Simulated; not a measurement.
# C5H6NP at 2 levels of theory: results, times and hardware

C5H6NP (SMILES Cc1cpccn1) has 13 atoms, and is taken here as neutral and with spin multiplicity 3, which need not be its ground state. A run at the PBE0/def2-SVPD level (192 basis functions) finished in 25 s, on 4 threads of an Arm Neoverse V1.

Neighbour distances: C–P 1.73 to 1.74 Å, C–N 1.34 Å, C–C 1.40 to 1.51 Å, C–H 1.10 Å. Single point, computed with an electronic-structure code. Settings: def2-SVPD (192 functions); unrestricted. PBE0 took 25 s on 4 threads of an Arm Neoverse V1. Result: energy −589.41177 hartree.

Another geometry was used too. Neighbour distances: C–P 1.73 to 1.74 Å, C–N 1.32 to 1.33 Å, C–C 1.38 to 1.50 Å, C–H 1.08 to 1.09 Å. Single point, computed with an electronic-structure code. Settings: def2-SVP (132 functions); unrestricted; no search from other starts. r²SCAN-D4 took 4.2 s on 4 threads of an Arm Neoverse V1. Result: energy −589.65890 hartree.

The PBE0/def2-SVPD run was launched with `dft run input.yaml --threads 4 --pin off --max-ram 7830MiB --events-out events.jsonl --progress --plain --runs-dir runs`.

Times are wall-clock times, each measured once on a host shared with other jobs, which makes it rough. The program was a development build of December 2026, and later builds may differ in speed. Unless noted, its times include a search for a lower state from other starts. The results hold for the settings shown, and need not be converged.
